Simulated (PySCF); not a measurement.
# LaH4S4: results and run times by method

LaH4S4 has 9 atoms, and is taken here with a charge of −1 and with spin multiplicity 1. A run at the ωB97X level (125 basis functions) needed 12 s in PySCF, on 2 threads of an AMD EPYC 7R43 (Zen 3), building on an earlier run.

Neighbour distances: La–S 2.79 Å, S–H 1.35 Å. Single points with forces, computed with PySCF 2.14.0. Settings: La lcecp-1-SVP with ECP46, S def2-SVP, H def2-SVP (125 functions); density fitting; started from an earlier run. Each run used 2 threads of an AMD EPYC 7R43 (Zen 3).

| Method | Energy (hartree) | HOMO–LUMO gap (eV) | Wall time |
| --- | --- | --- | --- |
| TPSS | −1626.66925 | 4.29 | 13 s |
| ωB97X | −1626.55324 | 9.57 | 12 s |

No cost ratio is given, because of a start from an earlier run.

The ωB97X run was launched with `OMP_NUM_THREADS=2 python run.py`.

Times are wall-clock times, each measured once on a host shared with other jobs, which makes it rough. The results hold for the settings shown, and need not be converged.
